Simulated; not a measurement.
The cost of calculations on C4H7GaO2

C4H7GaO2 has 14 atoms, and is taken here as neutral and with spin multiplicity 1. A run at the CCSD(T)/def2-SVP level (151 basis functions) finished in 2.1 min, on 2 threads of an Intel Xeon at 2.5 GHz (Skylake/Cascade Lake). Every run below took under five minutes.

Neighbour distances include: Ga–O 1.84 Å, Ga–C 1.95 Å, C–O 1.21 to 1.31 Å, C–C 1.35 to 1.45 Å. Single points, computed with an electronic-structure code. Each one ran with 2 threads of an Intel Xeon at 2.5 GHz (Skylake/Cascade Lake).

Method   Basis                       Energy (hartree)  Correlation energy (hartree)  Wall time  Notes
MP2      def2-TZVPP (332 functions)  −2229.98613       −1.33960                      40 s       15 frozen orbitals
CCSD(T)  def2-SVP (151 functions)    −2229.22578       −1.18585                      2.1 min    15 frozen orbitals

No cost ratio is given, since the runs differ in settings.

Another geometry was used too. Neighbour distances include: Ga–O 1.77 Å, Ga–C 2.03 Å, C–O 1.21 to 1.32 Å, C–C 1.34 to 1.44 Å. Single point, run with an electronic-structure code. Settings: def2-SVP (151 functions); no search from other starts. r²SCAN-D4 took 6.6 s on 2 threads of an Intel Xeon at 2.5 GHz (Skylake/Cascade Lake). Result: energy −2231.27690 hartree, HOMO–LUMO gap 3.29 eV.

The CCSD(T)/def2-SVP run was launched with:
    dft run input.yaml --threads 2 --pin off --max-ram 5220MiB --events-out events.jsonl --progress --plain --runs-dir runs

Each time is the wall time of a single run on a host shared with other jobs, which makes it rough. The times of the program are those of a development build of December 2026. Unless noted, its times include a search for a lower state from other starts. The results hold for the settings shown, and need not be converged.
